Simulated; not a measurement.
# The cost of calculations on LiAlGeNH7

LiAlGeNH7 has 11 atoms, and is taken here as neutral and with spin multiplicity 1. A run at the CCSD(T)/def2-SVP level (108 basis functions) needed 9.0 s, on 2 threads of an Arm Neoverse V1. Every run below took under ten seconds.

Neighbour distances include: Ge–N 1.85 Å, Al–N 1.93 Å, Li–Al 2.28 Å, Li–N 1.99 Å. Single points, run with an electronic-structure code. Each run used 2 threads of an Arm Neoverse V1.
- MP2 (def2-TZVPP, 238 functions; 15 frozen orbitals): 5.7 s; energy −2383.97882 hartree, correlation energy −0.63240 hartree
- CCSD(T) (def2-SVP, 108 functions; 15 frozen orbitals): 9.0 s; energy −2383.48687 hartree, correlation energy −0.56138 hartree

No cost ratio is given, since the runs differ in settings.

The CCSD(T)/def2-SVP run was launched with `dft run input.yaml --threads 2 --pin off --max-ram 4350MiB --events-out events.jsonl --progress --plain --runs-dir runs`.

Times are wall-clock times, each measured once on a shared host, where other jobs can slow it. The program was a development build of December 2026, and later builds may differ in speed. Unless noted, its times include a search for a lower state from other starts. Results belong to these settings; their convergence is not shown here.
